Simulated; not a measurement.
# AlSi2H3Cl at 2 levels of theory: results, times and hardware

AlSi2H3Cl (SMILES [SiH]#[Si][AlH2-][Cl]) has 7 atoms, and is taken here with a charge of −1 and with spin multiplicity 1. A run at the r²SCAN-D4/def2-SVPD level (123 basis functions) needed 2.0 s, on 2 threads of an Intel Xeon Platinum 8259CL (Cascade Lake). Every run below took under ten seconds.

Neighbour distances include: Al–Cl 2.12 Å, Si–Si 2.17 Å, Al–Si 2.41 Å, Si–H 1.52 Å. Single points, computed with an electronic-structure code. Hardware for each run: 2 threads of an Intel Xeon Platinum 8259CL (Cascade Lake).
- r²SCAN-D4 (def2-SVPD, 123 functions; no search from other starts): 2.0 s; energy −1282.96657 hartree, HOMO–LUMO gap 1.40 eV
- HF (STO-3G, 39 functions): 0.28 s; energy −1266.36739 hartree

No cost ratio is given, since the runs differ in settings.

The r²SCAN-D4/def2-SVPD run was launched with `dft run input.yaml --threads 2 --pin off --max-ram 4350MiB --events-out events.jsonl --progress --plain --runs-dir runs`.

Each time is the wall time of a single run on a shared host, where other jobs can slow it. The times of the program are those of a development build of December 2026. Unless noted, its times include a search for a lower state from other starts. The results hold for the settings shown, and need not be converged.
